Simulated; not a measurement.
# CH8AlN2 at 2 levels of theory: results, times and hardware

CH8AlN2 (SMILES [NH2][AlH][CH2][NH3+]) has 12 atoms, and is taken here with a charge of +1 and with spin multiplicity 1. A run at the r²SCAN-D4/def2-SVP level (100 basis functions) needed 0.78 s, on 2 threads of an Intel Xeon 6975P-C (Granite Rapids). Every run below took under ten seconds.

Neighbour distances include: Al–N 1.79 Å, Al–C 2.07 Å, C–N 1.50 Å, Al–H 1.52 Å. Single points, run with an electronic-structure code. Hardware for each run: 2 threads of an Intel Xeon 6975P-C (Granite Rapids).

| Method | Basis | Energy (hartree) | HOMO–LUMO gap (eV) | Wall time | Notes |
| --- | --- | --- | --- | --- | --- |
| r²SCAN-D4 | def2-SVP (100 functions) | −394.32753 | 4.85 | 0.78 s | no search from other starts |
| HF | STO-3G (32 functions) | −388.44345 | – | 0.10 s |  |

No ratio is drawn from the two times, since the runs differ in settings.

The r²SCAN-D4/def2-SVP run was launched with `dft run input.yaml --threads 2 --pin off --max-ram 4350MiB --events-out events.jsonl --progress --plain --runs-dir runs`.

Times are wall-clock times, each measured once on a host shared with other jobs, which makes it rough. The times of the program are those of a development build of December 2026. Unless noted, its times include a search for a lower state from other starts. Results belong to these settings; their convergence is not shown here.
